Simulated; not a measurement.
# C2H9AlGe at 8 levels of theory: results, times and hardware

C2H9AlGe (SMILES [CH3][AlH][GeH2][CH3]) has 13 atoms, and is taken here as neutral and with spin multiplicity 1. A run at the CCSD(T)/def2-TZVPP level (278 basis functions) finished in 4.2 min, on 4 threads of an Arm Neoverse V1.

Neighbour distances include: Al–Ge 2.48 Å, Ge–C 1.97 Å, Al–C 1.95 Å, Ge–H 1.55 Å. Single points, computed with an electronic-structure code. Hardware for each run: 4 threads of an Arm Neoverse V1.

| Method | Basis | Energy (hartree) | Correlation energy (hartree) | HOMO–LUMO gap (eV) | Dipole (D) | Wall time | Notes |
| --- | --- | --- | --- | --- | --- | --- | --- |
| PBE-D4 | def2-TZVPP (278 functions) | −2400.52720 | – | 3.67 | 1.37 | 3.2 s | also forces |
| r²SCAN-D4 | def2-TZVPP (278 functions) | −2401.01157 | – | 4.17 | 1.39 | 6.0 s | also forces |
| B3LYP-D4 | def2-TZVPP (278 functions) | −2401.19565 | – | 5.09 | 1.33 | 6.5 s | also forces |
| PBE0-D4 | def2-TZVPP (278 functions) | −2400.62588 | – | 5.48 | – | 3.9 s |  |
| ωB97X-V | def2-TZVPP (278 functions) | −2400.84721 | – | 9.57 | – | 11 s |  |
| B2PLYP | def2-TZVPP (278 functions) | −2400.52866 | – | – | – | 7.0 s | 16 frozen orbitals |
| MP2 | def2-QZVPP (543 functions) | −2399.35024 | −0.99756 | – | – | 33 s | 16 frozen orbitals |
| CCSD(T) | def2-TZVPP (278 functions) | −2399.08410 | −0.78418 | – | – | 4.2 min | 16 frozen orbitals |

On like hardware and at like settings, r²SCAN-D4/def2-TZVPP took about 1.9 times as long as PBE-D4/def2-TZVPP, and B3LYP-D4/def2-TZVPP about 2.0 times. No ratio to PBE-D4/def2-TZVPP is drawn for the other higher levels, since the runs differ in settings.

The CCSD(T)/def2-TZVPP run was launched with `dft run in.yaml --threads 4 --pin off --events-out ev --progress --plain --max-ram 10444MiB`.

Times are wall-clock times, each measured once on a shared host, where other jobs can slow it. The program was a development build of December 2026, and later builds may differ in speed. Unless noted, its times include a search for a lower state from other starts. Results belong to these settings; their convergence is not shown here.
